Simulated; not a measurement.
# LiYTl2 at 2 levels of theory: results, times and hardware

The system is a crystal of composition LiYTl2. A relaxation of cell and atoms at the r²SCAN level (4 atoms, 12×12×12 k mesh) finished in 64 s, on 1 thread of an Arm Neoverse V1. Every run below took under five minutes.

Starting cell: 4 atoms, space group Fm-3m, edges of 5.163 Å, angles of 60°, 24.33 Å³ per atom. Relaxations of cell and atoms, computed with an electronic-structure code. Settings: a 12×12×12 k mesh; no spin polarisation. Each run used 1 thread of an Arm Neoverse V1.

| Method | Basis | Relaxed volume (Å³/atom) | Gap (eV) | Wall time |
| --- | --- | --- | --- | --- |
| PBE | PAW, 420 eV | 24.89 | none | 35 s |
| r²SCAN | PAW, 500 eV | 24.23 | none | 64 s |

No ratio is drawn from the two times, since the runs differ in settings.

The r²SCAN run was launched with `dft run input.yaml --threads 1 --pin off --max-ram 2560MiB --backend cpu --events-out ev --progress --plain --runs-dir out`.

Times are wall-clock times, each measured once on a host shared with other jobs, which makes it rough. The times of the program are those of a development build of December 2026. Results belong to these settings; their convergence is not shown here.
